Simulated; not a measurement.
# The cost of calculations on C36H26S2

C36H26S2 (SMILES Sc1ccc(-c2ccc(-c3ccc(-c4ccc(-c5ccc(-c6ccc(S)cc6)cc5)cc4)cc3)cc2)cc1) has 64 atoms, and is taken here as neutral and with spin multiplicity 1. A run at the PBE0-D4/def2-SVP level (670 basis functions) finished in 9.5 s, on one NVIDIA H100 GPU and 2 threads of an AMD EPYC 7R13 (Zen 3), building on an earlier run. Every run below took under ten seconds.

Neighbour distances: C–S 1.77 Å, C–C 1.40 to 1.48 Å, S–H 1.36 Å, C–H 1.10 Å. Single points, run with an electronic-structure code. Settings: def2-SVP (670 functions); no search from other starts; density fitting; started from an earlier run. Hardware for each run: one NVIDIA H100 GPU and 2 threads of an AMD EPYC 7R13 (Zen 3).

| Method | Energy (hartree) | HOMO–LUMO gap (eV) | Dipole (D) | Wall time | Notes |
| --- | --- | --- | --- | --- | --- |
| PBE-D4 | −2180.67256 | 2.56 | 1.60 | 6.5 s | also forces |
| r²SCAN-D4 | −2181.84888 | 2.76 | – | 5.5 s |  |
| PBE0-D4 | −2180.85760 | 4.06 | 1.68 | 9.5 s | also forces |

No ratio to PBE-D4 is drawn for r²SCAN-D4 or PBE0-D4, because of different settings or a start from an earlier run.

The PBE0-D4 run was launched with `dft run in.yaml --threads 2 --pin off --events-out ev --progress --plain --max-ram 32768MiB --backend cuda --devices 0, --max-vram 18GiB`.

Times are wall-clock times, each measured once on a host shared with other jobs, which makes it rough. Other jobs may have used the GPU too. The program was a development build of December 2026, and later builds may differ in speed. Results belong to these settings; their convergence is not shown here.
